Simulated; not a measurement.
How long does CCSD(T) take for CH4CaSi?

CH4CaSi has 7 atoms, and is taken here as neutral and with spin multiplicity 1. A run at the CCSD(T)/def2-TZVPP level (165 basis functions) finished in 26 s, on 2 threads of an Arm Neoverse V2. Every run below took under a minute.

Neighbour distances include: Ca–Si 2.75 Å, Ca–C 2.61 Å, Si–C 1.78 Å, Ca–H 2.01 to 2.32 Å. Single points, computed with an electronic-structure code. Each one ran with 2 threads of an Arm Neoverse V2.

Method   Basis                       Energy (hartree)  Correlation energy (hartree)  HOMO–LUMO gap (eV)  Dipole (D)  Wall time  Notes
PBE0     def2-TZVPD (152 functions)  −1007.18760       –                             4.49                0.78        3.0 s      also forces
CCSD(T)  def2-TZVPP (165 functions)  −1006.41243       −0.57816                      –                   –           26 s       11 frozen orbitals

No cost ratio is given, since the runs differ in settings.

The CCSD(T)/def2-TZVPP run was launched with:
    dft run input.yaml --threads 2 --pin off --max-ram 4350MiB --events-out events.jsonl --progress --plain --runs-dir runs

Times are wall-clock times, each measured once on a host shared with other jobs, which makes it rough. The times of the program are those of a development build of December 2026. Unless noted, its times include a search for a lower state from other starts. The results hold for the settings shown, and need not be converged.
